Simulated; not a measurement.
# The cost of calculations on CHGe

CHGe has 3 atoms, and is taken here as neutral and with spin multiplicity 6, which need not be its ground state. A run at the CCSDTQ/cc-pVDZ level (46 basis functions) took 25 s, on one NVIDIA H100 GPU and 2 threads of an AMD EPYC 7R13 (Zen 3).

Neighbour distances: Ge–C 1.95 Å, Ge–H 1.60 Å. Single points, computed with an electronic-structure code. Settings: unrestricted.

| Method | Basis | Energy (hartree) | Correlation energy (hartree) | Wall time | Hardware | Notes |
| --- | --- | --- | --- | --- | --- | --- |
| PBE | cc-pVTZ (87 functions) | −2115.04349 | – | 2.1 s | 1 thread, AMD EPYC 7R13 (Zen 3) |  |
| B97M-V | cc-pVTZ (87 functions) | −2115.02263 | – | 8.5 s | 1 thread, AMD EPYC 7R13 (Zen 3) |  |
| r²SCAN | cc-pVTZ (87 functions) | −2115.39388 | – | 4.8 s | 1 thread, AMD EPYC 7R13 (Zen 3) |  |
| HF | cc-pVTZ (87 functions) | −2113.62952 | – | 1.1 s | 1 thread, AMD EPYC 7R13 (Zen 3) |  |
| B3LYP | cc-pVTZ (87 functions) | −2115.45673 | – | 2.3 s | 1 thread, AMD EPYC 7R13 (Zen 3) |  |
| PBE0 | cc-pVTZ (87 functions) | −2115.10791 | – | 2.5 s | 1 thread, AMD EPYC 7R13 (Zen 3) |  |
| ωB97M-V | cc-pVTZ (87 functions) | −2115.27917 | – | 8.5 s | 1 thread, AMD EPYC 7R13 (Zen 3) |  |
| B2PLYP | cc-pVTZ (87 functions) | −2114.96489 | – | 3.8 s | 1 thread, AMD EPYC 7R13 (Zen 3) | 15 frozen orbitals |
| RPA@PBE | cc-pVTZ (87 functions) | −2113.91734 | −0.32320 | 2.8 s | 1 thread, AMD EPYC 7R13 (Zen 3) | 15 frozen orbitals |
| CCSD(T) | cc-pVTZ (87 functions) | −2113.80623 | −0.17668 | 6.5 s | 1 thread, AMD EPYC 7R13 (Zen 3) | 15 frozen orbitals |
| CCSDT(Q) | cc-pVTZ (87 functions) | −2113.80776 | −0.17821 | 7.0 s | 1 × NVIDIA H100 + 2 threads, AMD EPYC 7R13 (Zen 3) | 15 frozen orbitals |
| CCSDTQ | cc-pVDZ (46 functions) | −2113.69470 | −0.14537 | 25 s | 1 × NVIDIA H100 + 2 threads, AMD EPYC 7R13 (Zen 3) | 15 frozen orbitals |

No ratio to PBE/cc-pVTZ is drawn for the higher levels, because of different hardware or settings or searches for a lower state. CCSDT(Q)/cc-pVTZ lies 1.53 millihartree below CCSD(T)/cc-pVTZ. A busy host probably lengthened several of these runs.

The CCSDTQ/cc-pVDZ run was launched with `dft run in.yaml --threads 2 --pin off --events-out ev --progress --plain --max-ram 24576MiB --backend cuda --devices 0, --max-vram 18GiB`.

Each time is the wall time of a single run on a host shared with other jobs, which makes it rough. Other jobs may have used the GPU too. The times of the program are those of a development build of December 2026. Unless noted, its times include a search for a lower state from other starts. Results belong to these settings; their convergence is not shown here.
